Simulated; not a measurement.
# The cost of calculations on Sn2S4

Sn2S4 has 6 atoms, and is taken here as neutral and with spin multiplicity 1. A run at the CCSD(T)/def2-SVP level (124 basis functions) needed 18 s, on 4 threads of an Arm Neoverse V1, building on an earlier run.

Neighbour distances: Sn–S 2.43 to 2.75 Å, S–S 2.10 to 2.11 Å. Single points, computed with an electronic-structure code. Settings: no search from other starts; core potential; started from an earlier run. Each run used 4 threads of an Arm Neoverse V1.

| Method | Basis | Energy (hartree) | Correlation energy (hartree) | HOMO–LUMO gap (eV) | Dipole (D) | Wall time | Notes |
| --- | --- | --- | --- | --- | --- | --- | --- |
| PBE-D4 | def2-TZVP (248 functions) | −2020.95966 | – | 2.08 | 1.14 | 6.5 s | also forces |
| B97M-V | def2-TZVP (248 functions) | −2021.19114 | – | 2.33 | – | 20 s |  |
| r²SCAN-D4 | def2-TZVP (248 functions) | −2021.66622 | – | 2.34 | – | 12 s |  |
| HF | def2-TZVP (248 functions) | −2017.02318 | – | 8.40 | – | 8.5 s |  |
| PBE0-D4 | def2-TZVP (248 functions) | −2021.07736 | – | 3.67 | – | 13 s |  |
| CCSD(T) | def2-SVP (124 functions) | −2017.22068 | −0.77129 | – | – | 18 s | 28 frozen orbitals |

No ratio to PBE-D4/def2-TZVP is drawn for the higher levels, since the runs differ in settings.

The CCSD(T)/def2-SVP run was launched with `dft run in.yaml --threads 4 --pin off --events-out ev --progress --plain --max-ram 4787MiB`.

Times are wall-clock times, each measured once on a host shared with other jobs, which makes it rough. The program was a development build of December 2026, and later builds may differ in speed. Results belong to these settings; their convergence is not shown here.
